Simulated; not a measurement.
# What BLYP and CCSD(T) cost for C3H3NO

C3H3NO (SMILES C=C1N=C1O) has 8 atoms, and is taken here as neutral and with spin multiplicity 1. A run at the CCSD(T)/def2-TZVPP level (197 basis functions) finished in 2.3 min, on 2 threads of an Arm Neoverse N1.

Neighbour distances include: C–O 1.30 Å, C–N 1.27 to 1.46 Å, C–C 1.32 to 1.38 Å, O–H 0.97 Å. Single points, run with an electronic-structure code. Each one ran with 2 threads of an Arm Neoverse N1.

| Method | Basis | Energy (hartree) | Correlation energy (hartree) | HOMO–LUMO gap (eV) | Dipole (D) | Wall time | Notes |
| --- | --- | --- | --- | --- | --- | --- | --- |
| BLYP-D4 | def2-TZVPP (197 functions) | −246.04249 | – | 4.09 | – | 3.4 s |  |
| revPBE-D4 | def2-TZVPP (197 functions) | −246.05024 | – | 4.15 | – | 3.3 s |  |
| B97M-V | def2-TZVPP (197 functions) | −246.06817 | – | 4.63 | – | 14 s |  |
| r²SCAN-D4 | def2-TZVPP (197 functions) | −245.96110 | – | 4.50 | 2.39 | 8.0 s | also forces |
| HSE06-D4 | def2-TZVPP (197 functions) | −245.80483 | – | 5.53 | – | 5.5 s |  |
| PBE0-D4 | def2-TZVPP (197 functions) | −245.81743 | – | 6.32 | – | 4.9 s |  |
| ωB97X-V | def2-TZVPP (197 functions) | −246.01379 | – | 10.96 | – | 13 s |  |
| PBE-QIDH | def2-TZVPP (197 functions) | −245.76701 | – | – | – | 9.0 s | 5 frozen orbitals |
| MP2 | def2-QZVPP (375 functions) | −245.61736 | −0.95417 | – | – | 31 s | 5 frozen orbitals |
| RPA@PBE | def2-TZVPP (197 functions) | −245.98305 | −1.38256 | – | – | 8.5 s | 5 frozen orbitals |
| CCSD(T) | def2-TZVPP (197 functions) | −245.60083 | −0.94828 | – | – | 2.3 min | 5 frozen orbitals |

On like hardware and at like settings, PBE-QIDH/def2-TZVPP took about 2.7 times as long as BLYP-D4/def2-TZVPP, RPA@PBE/def2-TZVPP about 2.5 times and CCSD(T)/def2-TZVPP about 42 times. No ratio to BLYP-D4/def2-TZVPP is drawn for r²SCAN-D4/def2-TZVPP or MP2/def2-QZVPP, since the runs differ in settings.

The CCSD(T)/def2-TZVPP run was launched with `dft run in.yaml --threads 2 --pin off --events-out ev --progress --plain --max-ram 4352MiB`.

Each time is the wall time of a single run on a shared host, where other jobs can slow it. The times of the program are those of a development build of December 2026. Unless noted, its times include a search for a lower state from other starts. Results belong to these settings; their convergence is not shown here.
